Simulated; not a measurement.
# C4H6OSSi: results and run times by method

C4H6OSSi (SMILES Oc1cscc1[SiH3]) has 13 atoms, and is taken here as neutral and with spin multiplicity 1. A run at the CCSD(T)/def2-SVP level (136 basis functions) needed 46 s, on 2 threads of an AMD EPYC 7R43 (Zen 3). Every run below took under a minute.

Neighbour distances include: C–S 1.72 to 1.73 Å, Si–C 1.87 Å, C–O 1.36 Å, C–C 1.39 to 1.45 Å. Single points, computed with an electronic-structure code. Each run used 2 threads of an AMD EPYC 7R43 (Zen 3).

| Method | Basis | Energy (hartree) | Correlation energy (hartree) | Wall time | Notes |
| --- | --- | --- | --- | --- | --- |
| MP2 | def2-TZVPP (323 functions) | −917.54629 | −1.17586 | 25 s | 15 frozen orbitals |
| CCSD(T) | def2-SVP (136 functions) | −916.89815 | −1.03448 | 46 s | 15 frozen orbitals |

No ratio is drawn from the two times, since the runs differ in settings.

Another geometry was used too. Neighbour distances include: C–S 1.71 to 1.72 Å, Si–C 1.88 Å, C–O 1.36 Å, C–C 1.36 to 1.43 Å. Single point, run with an electronic-structure code. Settings: def2-SVP (136 functions); no search from other starts. r²SCAN-D4 took 4.5 s on 2 threads of an AMD EPYC 7R43 (Zen 3). Result: energy −918.35706 hartree, HOMO–LUMO gap 4.08 eV.

The CCSD(T)/def2-SVP run was launched with `dft run input.yaml --threads 2 --pin off --max-ram 5220MiB --events-out events.jsonl --progress --plain --runs-dir runs`.

Each time is the wall time of a single run on a shared host, where other jobs can slow it. The times of the program are those of a development build of December 2026. Unless noted, its times include a search for a lower state from other starts. The results hold for the settings shown, and need not be converged.
